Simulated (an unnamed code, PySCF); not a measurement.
# How long does PBE0 take for C4H12SSi?

C4H12SSi (SMILES CCC(C)S[SiH3]) has 18 atoms, and is taken here as neutral and with spin multiplicity 1. An NMR calculation at the PBE0/6-31++G** level (188 basis functions) finished in 25 s in PySCF, on 1 thread of an Arm Neoverse V1.

Neighbour distances include: Si–S 2.13 Å, C–S 1.85 Å, C–C 1.52 to 1.53 Å, Si–H 1.45 to 1.46 Å. NMR calculations, run with PySCF 2.14.0 (with in-house routines). Settings: density fitting. Each one ran with 1 thread of an Arm Neoverse V1.
- HCTH407 (6-311+G(2d,p), 250 functions): 51 s; mean C shielding 152.6 ppm, mean H shielding 29.54 ppm, HOMO–LUMO gap 4.82 eV
- PBE0 (6-31++G**, 188 functions; also field gradients): 25 s; mean C shielding 166.9 ppm, mean H shielding 29.52 ppm, HOMO–LUMO gap 6.59 eV

No cost ratio is given, since the runs differ in settings.

Another geometry was used too. Neighbour distances include: Si–S 2.13 Å, C–S 1.85 Å, C–C 1.52 Å, Si–H 1.45 to 1.46 Å. Single point, run with the unnamed code. Settings: def2-SVP (152 functions); no search from other starts. r²SCAN-D4 result: energy −846.86586 hartree.

The r²SCAN-D4/def2-SVP run was launched with `dft run input.yaml --threads 4 --pin off --max-ram 7830MiB --events-out events.jsonl --progress --plain --runs-dir runs`.

Times are wall-clock times, each measured once on a host shared with other jobs, which makes it rough. The unnamed code was a development build of December 2026. The results hold for the settings shown, and need not be converged.
